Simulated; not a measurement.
# The cost of calculations on CuSe5

CuSe5 has 6 atoms, and is taken here as neutral and with spin multiplicity 2. A run at the MP2/def2-SVP level (191 basis functions) finished in 30 s, on 4 threads of an Arm Neoverse V2, building on an earlier run. Every run below took under a minute.

Neighbour distances: Se–Se 2.31 to 2.36 Å, Cu–Se 2.33 to 2.41 Å. Single points, computed with an electronic-structure code. Settings: def2-SVP (191 functions); unrestricted; no search from other starts; started from an earlier run. Hardware for each run: 4 threads of an Arm Neoverse V2.
- PBE-D4 (also forces): 12 s; energy −13644.71419 hartree, dipole 0.60 D
- revPBE-D4: 11 s; energy −13645.66850 hartree
- r²SCAN-D4: 27 s; energy −13646.70390 hartree
- PBE0-D4: 34 s; energy −13645.06181 hartree
- B2PLYP (54 frozen orbitals): 37 s; energy −13644.40753 hartree
- MP2 (54 frozen orbitals): 30 s; energy −13637.93549 hartree, correlation energy −1.40300 hartree

No ratio to PBE-D4 is drawn for the higher levels, since the runs differ in settings. ⟨S²⟩ of the unrestricted determinant reaches 1.80, against 0.75 for a pure spin state.

The MP2 run was launched with `dft run in.yaml --threads 4 --pin off --events-out ev --progress --plain --max-ram 4787MiB`.

Each time is the wall time of a single run on a host shared with other jobs, which makes it rough. The program was a development build of December 2026, and later builds may differ in speed. The results hold for the settings shown, and need not be converged.
